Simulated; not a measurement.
# Timings for SiPH5O: PBE, CCSD(T) and more

SiPH5O has 8 atoms, and is taken here with a charge of +1 and with spin multiplicity 2. A run at the CCSD(T)/def2-TZVPP level (185 basis functions) took 6.0 min, on 2 threads of an Intel Xeon at 2.6 GHz. Every run below took under ten minutes.

Neighbour distances include: Si–P 2.26 Å, P–O 1.67 Å, P–H 1.43 Å, Si–H 1.49 Å. Single points, computed with an electronic-structure code. Settings: unrestricted. Each run used 2 threads of an Intel Xeon at 2.6 GHz.

| Method | Basis | Energy (hartree) | Correlation energy (hartree) | Wall time | Notes |
| --- | --- | --- | --- | --- | --- |
| PBE-D4 | def2-TZVPP (185 functions) | −708.40729 | – | 3.6 s |  |
| r²SCAN-D4 | def2-TZVPP (185 functions) | −708.70519 | – | 5.5 s |  |
| B3LYP-D4 | def2-TZVPP (185 functions) | −708.84651 | – | 5.0 s |  |
| PBE0-D4 | def2-TZVPP (185 functions) | −708.46249 | – | 4.6 s |  |
| ωB97M-V | def2-TZVPP (185 functions) | −708.71196 | – | 13 s |  |
| B2PLYP | def2-TZVPP (185 functions) | −708.49561 | – | 7.5 s | 11 frozen orbitals |
| MP2 | def2-QZVPP (347 functions) | −707.75168 | −0.53027 | 23 s | 11 frozen orbitals |
| CCSD(T) | def2-TZVPP (185 functions) | −707.75301 | −0.55464 | 6.0 min | 11 frozen orbitals |

No ratio to PBE-D4/def2-TZVPP is drawn for the higher levels, because of different settings or searches for a lower state.

The CCSD(T)/def2-TZVPP run was launched with `dft run in.yaml --threads 2 --pin off --events-out ev --progress --plain --max-ram 4352MiB`.

Each time is the wall time of a single run on a shared host, where other jobs can slow it. The program was a development build of December 2026, and later builds may differ in speed. Unless noted, its times include a search for a lower state from other starts. Results belong to these settings; their convergence is not shown here.
